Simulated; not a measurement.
# PbH4 at 2 levels of theory: results, times and hardware

PbH4 has 5 atoms, and is taken here with a charge of +1 and with spin multiplicity 2. A run at the PBE0-D4/def2-TZVP level (74 basis functions) needed 3.1 s, on 4 threads of an Intel Xeon at 2.5 GHz, building on an earlier run. Every run below took under ten seconds.

Neighbour distances: Pb–H 1.73 Å. No bond of normal length joins PbH3 and H, which come within 2.35 Å. Single points, run with an electronic-structure code. Settings: def2-TZVP (74 functions); unrestricted; no search from other starts; core potential; started from an earlier run. Hardware for each run: 4 threads of an Intel Xeon at 2.5 GHz.

| Method | Energy (hartree) | Wall time |
| --- | --- | --- |
| PBE-D4 | −194.84692 | 3.9 s |
| PBE0-D4 | −194.81975 | 3.1 s |

No cost ratio is given, because of a start from an earlier run.

The PBE0-D4 run was launched with `dft run in.yaml --threads 4 --pin off --events-out ev --progress --plain --max-ram 3916MiB`.

Times are wall-clock times, each measured once on a shared host, where other jobs can slow it. The program was a development build of December 2026, and later builds may differ in speed. The results hold for the settings shown, and need not be converged.
